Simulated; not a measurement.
The cost of calculations on GaGeNH3F

GaGeNH3F (SMILES [NH2][GeH-][Ga+][F]) has 7 atoms, and is taken here as neutral and with spin multiplicity 1. A run at the r²SCAN-D4/def2-SVP level (107 basis functions) finished in 0.98 s, on 2 threads of an Intel Xeon 6975P-C (Granite Rapids). Every run below took under ten seconds.

Neighbour distances include: Ga–Ge 2.89 Å, Ga–F 1.81 Å, Ge–N 1.80 Å, Ge–H 1.66 Å. Single points, computed with an electronic-structure code. Hardware for each run: 2 threads of an Intel Xeon 6975P-C (Granite Rapids).

Method     Basis                     Energy (hartree)  HOMO–LUMO gap (eV)  Wall time  Notes
r²SCAN-D4  def2-SVP (107 functions)  −4157.58455       2.97                0.98 s     no search from other starts
HF         STO-3G (49 functions)     −4106.06561       –                   0.70 s

No cost ratio is given, since the runs differ in settings.

The r²SCAN-D4/def2-SVP run was launched with:
    dft run input.yaml --threads 2 --pin off --max-ram 4350MiB --events-out events.jsonl --progress --plain --runs-dir runs

Times are wall-clock times, each measured once on a host shared with other jobs, which makes it rough. The program was a development build of December 2026, and later builds may differ in speed. Unless noted, its times include a search for a lower state from other starts. The results hold for the settings shown, and need not be converged.
